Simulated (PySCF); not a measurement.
# How long does PBE0 take for C5H11As?

C5H11As (SMILES C=CC(C)(C)[AsH2]) has 17 atoms, and is taken here as neutral and with spin multiplicity 1. A TDDFT calculation at the PBE0/def2-SVPD level (226 basis functions) finished in 51 s in PySCF, on 1 thread of an Arm Neoverse V2.

Neighbour distances: C–As 2.03 Å, C–C 1.32 to 1.53 Å, As–H 1.50 Å, C–H 1.08 to 1.09 Å. TDDFT calculations with polarisability, computed with PySCF 2.14.0 (with in-house routines). Settings: density fitting. Each run used 1 thread of an Arm Neoverse V2.
- LC-ωPBE (6-311G**, 200 functions; 1 singlet and 2 triplets; Tamm–Dancoff): 42 s; lowest singlet excitation 6.43 eV, HOMO–LUMO gap 11.28 eV
- PBE0 (def2-SVPD, 226 functions; 6 singlets and 2 triplets; also fields on a grid): 51 s; lowest singlet excitation 5.64 eV, HOMO–LUMO gap 6.47 eV

No ratio is drawn from the two times, since the runs differ in settings.

Times are wall-clock times, each measured once on a host shared with other jobs, which makes it rough. Results belong to these settings; their convergence is not shown here.
